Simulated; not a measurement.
# BSiNH7: results and run times by method

BSiNH7 (SMILES B[SiH2][NH3+]) has 10 atoms, and is taken here with a charge of +1 and with spin multiplicity 1. A run at the CCSD(T)/def2-TZVPP level (202 basis functions) needed 47 s, on 2 threads of an Arm Neoverse V2. Every run below took under a minute.

Neighbour distances include: Si–N 1.91 Å, B–Si 2.01 Å, Si–H 1.48 Å, N–H 1.02 Å. Single points, run with an electronic-structure code. Settings: def2-TZVPP (202 functions). Each one ran with 2 threads of an Arm Neoverse V2.

| Method | Energy (hartree) | Correlation energy (hartree) | HOMO–LUMO gap (eV) | Wall time | Notes |
| --- | --- | --- | --- | --- | --- |
| PBE-D4 | −372.80354 | – | – | 2.0 s |  |
| r²SCAN-D4 | −372.99554 | – | – | 4.0 s |  |
| B3LYP-D4 | −373.11889 | – | – | 2.7 s |  |
| PBE0-D4 | −372.85106 | – | 6.42 | 2.8 s |  |
| ωB97M-V | −372.99952 | – | – | 8.5 s |  |
| CCSD(T) | −372.45043 | −0.49929 | – | 47 s | 7 frozen orbitals |

With matching settings and hardware, r²SCAN-D4 took about 2.1 times as long as PBE-D4, ωB97M-V about 4.3 times and CCSD(T) about 24 times.

The CCSD(T) run was launched with `dft run in.yaml --threads 2 --pin off --events-out ev --progress --plain --max-ram 4352MiB`.

Times are wall-clock times, each measured once on a host shared with other jobs, which makes it rough. The times of the program are those of a development build of December 2026. Unless noted, its times include a search for a lower state from other starts. Results belong to these settings; their convergence is not shown here.
